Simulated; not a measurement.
# CH2BGa: results and run times by method

CH2BGa has 5 atoms, and is taken here with a charge of +1 and with spin multiplicity 2. A run at the r²SCAN-D4/def2-SVP level (70 basis functions) needed 2.9 s, on 1 thread of an Intel Xeon Platinum 8259CL (Cascade Lake).

Neighbour distances: B–C 1.40 Å, C–H 1.09 Å. No bond of normal length joins CH2B and Ga, which come within 2.63 Å. Single points, computed with an electronic-structure code. Settings: unrestricted. Each one ran with 1 thread of an Intel Xeon Platinum 8259CL (Cascade Lake).

| Method | Basis | Energy (hartree) | Wall time | Notes |
| --- | --- | --- | --- | --- |
| r²SCAN-D4 | def2-SVP (70 functions) | −1988.27091 | 2.9 s | no search from other starts |
| HF | STO-3G (30 functions) | −1963.55801 | 6.3 s |  |

No ratio is drawn from the two times, since the runs differ in settings. ⟨S²⟩ of the unrestricted determinant reaches 1.94, against 0.75 for a pure spin state.

The r²SCAN-D4/def2-SVP run was launched with `dft run input.yaml --threads 1 --pin off --max-ram 2610MiB --events-out events.jsonl --progress --plain --runs-dir runs`.

Times are wall-clock times, each measured once on a shared host, where other jobs can slow it. The times of the program are those of a development build of December 2026. Unless noted, its times include a search for a lower state from other starts. The results hold for the settings shown, and need not be converged.
